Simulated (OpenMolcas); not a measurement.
# How long does CCSD take for GaHBr?

GaHBr (SMILES [GaH][Br]) has 3 atoms, and is taken here as neutral and with spin multiplicity 2. A run at the CCSD/def-SVP level (69 basis functions) needed 12 s in OpenMolcas, on 1 thread of an Arm Neoverse V2.

Neighbour distances: Ga–Br 2.38 Å, Ga–H 1.83 Å. Single points, run with OpenMolcas 26.06. Each one ran with 1 thread of an Arm Neoverse V2.
- BP86 (6-31G**, 69 functions; unrestricted; also forces): 16 s; energy −4499.57305 hartree, dipole 1.93 D
- TPSS (def2-SVP, 69 functions; unrestricted; also forces): 19 s; energy −4498.96588 hartree, dipole 1.91 D
- HF (def2-SVP, 69 functions; unrestricted; also forces): 5.7 s; energy −4495.70216 hartree, dipole 2.57 D
- B3LYP (6-31G*, 72 functions; unrestricted; Cartesian functions; also forces): 17 s; energy −4499.12273 hartree, dipole 2.16 D
- PBE0 (def2-SVP, 69 functions; unrestricted; also forces): 12 s; energy −4498.50359 hartree, dipole 2.08 D
- CCSD (def-SVP, 69 functions; 18 frozen orbitals; restricted open-shell): 12 s; energy −4496.12383 hartree

At the same numerical settings on the same kind of machine, PBE0/def2-SVP took about 0.64 times as long as TPSS/def2-SVP. A ratio under one can come from fewer iterations or a quieter host. No ratio to TPSS/def2-SVP is drawn for B3LYP/6-31G* or CCSD/def-SVP, since the runs differ in settings.

The CCSD/def-SVP run was launched with `pymolcas test.inp > test.log`.

Each time is the wall time of a single run on a shared host, where other jobs can slow it. The results hold for the settings shown, and need not be converged.
